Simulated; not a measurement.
# How long does r²SCAN take for CH3AlFI?

CH3AlFI has 7 atoms, and is taken here as neutral and with spin multiplicity 1. A run at the r²SCAN-D4/def2-SVP level (87 basis functions) took 0.66 s, on 2 threads of an AMD EPYC 9R45 (Zen 5). Every run below took under ten seconds.

Neighbour distances: Al–F 1.67 Å, Al–C 1.88 Å, I–H 1.57 Å, C–H 1.10 to 1.11 Å. No bond of normal length joins CH2AlF and HI, which come within 2.52 Å. Single points, run with an electronic-structure code. Hardware for each run: 2 threads of an AMD EPYC 9R45 (Zen 5).

| Method | Basis | Energy (hartree) | Wall time | Notes |
| --- | --- | --- | --- | --- |
| r²SCAN-D4 | def2-SVP (87 functions) | −679.68750 | 0.66 s | no search from other starts; core potential |
| HF | STO-3G (49 functions) | −7226.75484 | 0.20 s |  |

No cost ratio is given, since the runs differ in settings.

The r²SCAN-D4/def2-SVP run was launched with `dft run input.yaml --threads 2 --pin off --max-ram 4350MiB --events-out events.jsonl --progress --plain --runs-dir runs`.

Each time is the wall time of a single run on a shared host, where other jobs can slow it. The program was a development build of December 2026, and later builds may differ in speed. Unless noted, its times include a search for a lower state from other starts. Results belong to these settings; their convergence is not shown here.
